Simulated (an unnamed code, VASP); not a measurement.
# The cost of calculations on NaTlS2

The system is a periodic cell of composition NaTlS2. A relaxation of cell and atoms at the r²SCAN+rVV10 level (8 atoms, 6×4×4 k mesh) needed 4.0 h in VASP, with 1 MPI rank on an Intel Xeon.

Starting cell: 8 atoms, edges of 4.207, 8.865 and 5.711 Å, angles of 90°, 26.63 Å³ per atom. Relaxation of cell and atoms, computed with VASP 6.6.1. Settings: plane waves to 550 eV with PAW (Na_pv, S, Tl_d); a 6×4×4 k mesh; no spin polarisation. r²SCAN+rVV10 took 4.0 h with 1 MPI rank on an Intel Xeon. Result: relaxed volume 26.37 Å³/atom, gap 0.32 eV.

The time of r²SCAN+rVV10 includes a first relaxation with PBE, which took 35 min.

Starting cell: 8 atoms, space group P1, edges of 4.216, 8.971 and 5.747 Å, angles of 89.6°, 90.5° and 87.8°, 27.15 Å³ per atom. Relaxation of cell and atoms, computed with the unnamed code. Settings: plane waves to 420 eV with PAW; a 4×2×4 k mesh; no spin polarisation; PBEsol. Result: relaxed volume 22.16 Å³/atom, gap 0.71 eV.

Each step of the r²SCAN+rVV10 run was launched with `mpirun -np 1 vasp_std > vasp.out`.

Times are wall-clock times, each measured once on a shared host, where other jobs can slow it. The unnamed code was a development build of December 2026. Gaps are read on the k mesh, which can miss the band edges. Results belong to these settings; their convergence is not shown here.
